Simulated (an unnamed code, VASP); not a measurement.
# The cost of calculations on NaBeGe

The system is a crystal of composition NaBeGe. A relaxation of cell and atoms at the r²SCAN level (6 atoms, 10×10×4 k mesh) took 1.8 min in the unnamed code, on 2 threads of an Arm Neoverse V1, building on an earlier run.

Starting cell: 6 atoms, space group P6_3/mmc, edges of 3.864, 3.864 and 8.691 Å, angles of 90°, 90° and 120°, 18.73 Å³ per atom. Relaxation of cell and atoms, computed with the unnamed code. Further output: DOS, Bader charges, populations and fields on a grid. Settings: plane waves to 500 eV with PAW; a 10×10×4 k mesh; no spin polarisation; started from an earlier run. r²SCAN took 1.8 min on 2 threads of an Arm Neoverse V1. Result: relaxed volume 19.45 Å³/atom, no gap.

Starting cell: 6 atoms, space group P6_3/mmc, edges of 3.837, 3.837 and 8.629 Å, angles of 90°, 90° and 120°, 18.34 Å³ per atom. Relaxation of cell and atoms, run with VASP 6.6.1. Settings: plane waves to 600 eV with PAW (Be, Ge_d, Na_pv); a 5×5×2 k mesh; no spin polarisation; PBE. Result: relaxed volume 19.80 Å³/atom, no gap.

The r²SCAN run was launched with `dft run input.yaml --threads 2 --pin off --max-ram 3584MiB --backend cpu --events-out ev --progress --plain --runs-dir out`.

Times are wall-clock times, each measured once on a host shared with other jobs, which makes it rough. The unnamed code was a development build of December 2026, and later builds may differ in speed. The results hold for the settings shown, and need not be converged.
